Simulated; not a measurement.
# TaOF3 at 3 levels of theory: results, times and hardware

TaOF3 (SMILES [O]=[Ta]([F])([F])[F]) has 5 atoms, and is taken here as neutral and with spin multiplicity 3, which need not be its ground state. A run at the CCSD(T)/def2-SVP level (88 basis functions) needed 41 s, on 2 threads of an Arm Neoverse V2.

Neighbour distances: Ta–F 1.87 to 1.88 Å, Ta–O 1.95 Å. Single points, run with an electronic-structure code. Settings: unrestricted; core potential. Each run used 2 threads of an Arm Neoverse V2.

| Method | Basis | Energy (hartree) | Correlation energy (hartree) | Wall time | Notes |
| --- | --- | --- | --- | --- | --- |
| MP2 | def2-TZVPP (180 functions) | −431.23527 | −1.29975 | 21 s | 4 frozen orbitals |
| CCSD(T) | def2-SVP (88 functions) | −430.41514 | −0.98357 | 41 s | 4 frozen orbitals |

No ratio is drawn from the two times, since the runs differ in settings.

Another geometry was used too. Neighbour distances: Ta–F 1.87 Å, Ta–O 1.71 Å. Single point, run with an electronic-structure code. Settings: def2-TZVPD (203 functions); unrestricted; core potential. PBE0 took 68 s on 2 threads of an Arm Neoverse V2. Result: energy −431.63738 hartree.

The CCSD(T)/def2-SVP run was launched with `dft run input.yaml --threads 2 --pin off --max-ram 5220MiB --events-out events.jsonl --progress --plain --runs-dir runs`.

Times are wall-clock times, each measured once on a shared host, where other jobs can slow it. The program was a development build of December 2026, and later builds may differ in speed. Unless noted, its times include a search for a lower state from other starts. The results hold for the settings shown, and need not be converged.
